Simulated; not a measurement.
# The cost of calculations on GaAlGeH3F

GaAlGeH3F has 7 atoms, and is taken here as neutral and with spin multiplicity 1. A run at the r²SCAN-D4/def2-SVP level (111 basis functions) needed 1.0 s, on 2 threads of an Intel Xeon 6975P-C (Granite Rapids). Every run below took under ten seconds.

Neighbour distances include: Ga–Ge 2.55 Å, Al–Ge 2.49 Å, Ga–Al 3.02 Å, Ga–F 1.80 Å. Single points, run with an electronic-structure code. Hardware for each run: 2 threads of an Intel Xeon 6975P-C (Granite Rapids).
- r²SCAN-D4 (def2-SVP, 111 functions; no search from other starts): 1.0 s; energy −4345.20065 hartree, HOMO–LUMO gap 2.22 eV
- HF (STO-3G, 53 functions): 0.36 s; energy −4291.32034 hartree

No ratio is drawn from the two times, since the runs differ in settings.

The r²SCAN-D4/def2-SVP run was launched with `dft run input.yaml --threads 2 --pin off --max-ram 4350MiB --events-out events.jsonl --progress --plain --runs-dir runs`.

Times are wall-clock times, each measured once on a host shared with other jobs, which makes it rough. The program was a development build of December 2026, and later builds may differ in speed. Unless noted, its times include a search for a lower state from other starts. Results belong to these settings; their convergence is not shown here.
